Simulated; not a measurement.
# How long does r²SCAN take for Li31FeF32?

The system is a supercell of composition Li31FeF32. A run at the r²SCAN level (64 atoms, 1×1×1 shifted k mesh) needed 4.3 s, on one NVIDIA GB200 GPU and 8 threads of an Arm Neoverse V2. Every run below took under ten seconds.

Cell: 64 atoms, edges of 8.015 Å, angles of 90°, 8.05 Å³ per atom. Single point with forces, populations and analysis of states, run with an electronic-structure code. Settings: plane waves to 500 eV with PAW; a 1×1×1 shifted k mesh; spin-polarised; symmetry off. r²SCAN took 4.3 s on one NVIDIA GB200 GPU and 8 threads of an Arm Neoverse V2. Result: gap 1.68 eV, net moment 3.00 μB.

Starting cell: 64 atoms, edges of 8.015 Å, angles of 90°, 8.05 Å³ per atom. Its atoms' positions may differ from those above. Relaxation of the atoms, run with an electronic-structure code. Further output: populations. Settings: plane waves to 420 eV with PAW; a 1×1×1 shifted k mesh; spin-polarised; symmetry off. PBEsol took 7.8 s on one NVIDIA GB200 GPU and 8 threads of an Arm Neoverse V2. Result: gap 0.52 eV, net moment 3.00 μB.

The r²SCAN run was launched with `dft run in.yaml --threads 8 --pin off --max-ram 118750MiB --runs-dir r --events-out ev --progress --plain --backend cuda --devices 0, --max-vram 170GiB`.

Each time is the wall time of a single run on a shared host, where other jobs can slow it. Other jobs may have used the GPU too. The times of the program are those of a development build of December 2026. With spin, its times can include a search for a lower state. Gaps lie between the cell's highest filled and lowest empty level on the k mesh. The 1×1×1 mesh is coarse, and a denser one would cost more. The results hold for the settings shown, and need not be converged.
